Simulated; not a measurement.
Timings for Ga2PH: PBE, CCSDT(Q) and more

Ga2PH has 4 atoms, and is taken here as neutral and with spin multiplicity 5, which need not be its ground state. A run at the CCSDT(Q)/cc-pVDZ level (77 basis functions) needed 1.9 min, on 1 thread of an Intel Xeon Platinum 8375C (Ice Lake). Every run below took under five minutes.

Neighbour distances: Ga–Ga 2.63 Å, Ga–P 2.36 Å, Ga–H 1.85 Å. Single points, run with an electronic-structure code. Settings: unrestricted. Hardware for each run: 1 thread of an Intel Xeon Platinum 8375C (Ice Lake).

Method    Basis                   Energy (hartree)  Correlation energy (hartree)  Dipole (D)  Wall time  Notes
PBE       cc-pVDZ (77 functions)  −4190.74721       –                             –           15 s
r²SCAN    cc-pVDZ (77 functions)  −4191.43280       –                             0.48        23 s       also forces
HF        cc-pVDZ (77 functions)  −4187.67946       –                             –           15 s
B3LYP     cc-pVDZ (77 functions)  −4191.60196       –                             –           6.5 s
BHLYP     cc-pVDZ (77 functions)  −4191.42861       –                             –           6.0 s
r²SCAN0   cc-pVDZ (77 functions)  −4191.37742       –                             –           15 s
B2PLYP    cc-pVDZ (77 functions)  −4190.51323       –                             –           7.5 s      33 frozen orbitals
MP2       6-31G (73 functions)    −4187.13114       −0.08351                      –           6.5 s      33 frozen orbitals
RPA@PBE   cc-pVDZ (77 functions)  −4187.99343       −0.37019                      –           18 s       33 frozen orbitals
BCCD      cc-pVDZ (77 functions)  −4187.89421       −0.21475                      –           38 s       33 frozen orbitals
CCSD(T)   cc-pVDZ (77 functions)  −4187.90330       −0.22384                      –           46 s       33 frozen orbitals; also forces
CCSDT(Q)  cc-pVDZ (77 functions)  −4187.90644       −0.22698                      –           1.9 min    33 frozen orbitals

No ratio to PBE/cc-pVDZ is drawn for the higher levels, because of different settings or searches for a lower state. CCSDT(Q)/cc-pVDZ lies 3.14 millihartree below CCSD(T)/cc-pVDZ.

The CCSDT(Q)/cc-pVDZ run was launched with:
    dft run in.yaml --threads 1 --pin off --events-out ev --progress --plain --max-ram 2393MiB

Each time is the wall time of a single run on a shared host, where other jobs can slow it. The program was a development build of December 2026, and later builds may differ in speed. Unless noted, its times include a search for a lower state from other starts. Results belong to these settings; their convergence is not shown here.
